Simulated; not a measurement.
# The cost of calculations on InSi47C48H

The system is a supercell of composition InSi47C48H. A run at the HSE06 level (97 atoms, 1×1×1 shifted k mesh) took 3.1 min, on 8 threads of an Arm Neoverse V2, building on an earlier run.

Cell: 97 atoms, edges of 10.718, 10.718 and 10.129 Å, angles of 90°, 90° and 120°, 10.39 Å³ per atom. Single points with forces, computed with an electronic-structure code. Settings: no spin polarisation. Each one ran with 8 threads of an Arm Neoverse V2.
- PBE (plane waves to 420 eV with PAW (an earlier set); 2×2×2 shifted mesh; started from an earlier run; also populations and analysis of states): 47 s; gap 2.67 eV, largest force 0.037 eV/Å
- r²SCAN (plane waves to 500 eV with PAW (an earlier set); 1×1×1 shifted mesh): 18 s; gap 3.24 eV, largest force 0.437 eV/Å
- HSE06 (plane waves to 420 eV with PAW (an earlier set); 1×1×1 shifted mesh; started from an earlier run; also populations and analysis of states): 3.1 min; gap 3.80 eV, largest force 0.293 eV/Å

No ratio to PBE is drawn for r²SCAN or HSE06, since the runs differ in settings.

The HSE06 run was launched with `dft run input.yaml --threads 8 --pin off --max-ram 19783MiB --backend cpu --events-out ev --progress --plain --runs-dir out`.

Each time is the wall time of a single run on a shared host, where other jobs can slow it. The times of the program are those of a development build of December 2026. Gaps lie between the cell's highest filled and lowest empty level on the k mesh. The results hold for the settings shown, and need not be converged.
